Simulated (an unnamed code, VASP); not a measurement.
# What PBE and HSE06 cost for LuScO3

The system is a crystal of composition LuScO3. A run at the HSE06 level (5 atoms, 4×4×4 k mesh) took 18 s in the unnamed code, on 4 threads of an Arm Neoverse V1.

Cell: 5 atoms, space group Pm-3m, edges of 3.966 Å, angles of 90°, 12.47 Å³ per atom. Single points with forces and stress, computed with the unnamed code. Settings: no spin polarisation.
- PBE (plane waves to 420 eV with PAW; 4×4×4 mesh): 0.76 s on 4 threads of an Arm Neoverse V1; gap 2.35 eV, pressure 4.0 GPa
- r²SCAN (plane waves to 500 eV with PAW; 6×6×6 mesh; also bands on a path): 2.3 s on 4 threads of an Arm Neoverse V2; gap 3.06 eV, pressure 0.0 GPa
- HSE06 (plane waves to 420 eV with PAW; 4×4×4 mesh): 18 s on 4 threads of an Arm Neoverse V1; gap 3.69 eV, pressure −0.2 GPa

No ratio to PBE is drawn for r²SCAN or HSE06, because of different hardware or settings or a very short run. The gap is 1.34 eV wider with HSE06 than with PBE.

Starting cell: 5 atoms, space group Pm-3m, edges of 3.953 Å, angles of 90°, 12.35 Å³ per atom. Relaxation of cell and atoms, computed with VASP 6.6.1. Settings: plane waves to 660 eV with PAW (Lu, O, Sc_sv); a 6×6×6 k mesh; no spin polarisation. r²SCAN+rVV10 result: relaxed volume 12.47 Å³/atom, gap 3.05 eV.

r²SCAN+rVV10 includes a first relaxation with PBE.

The HSE06 run was launched with `dft run input.yaml --threads 4 --pin off --max-ram 4608MiB --backend cpu --events-out ev --progress --plain --runs-dir out`.

Times are wall-clock times, each measured once on a shared host, where other jobs can slow it. The times of the unnamed code are those of a development build of December 2026. Gaps are read on the k mesh, which can miss the band edges. The results hold for the settings shown, and need not be converged.
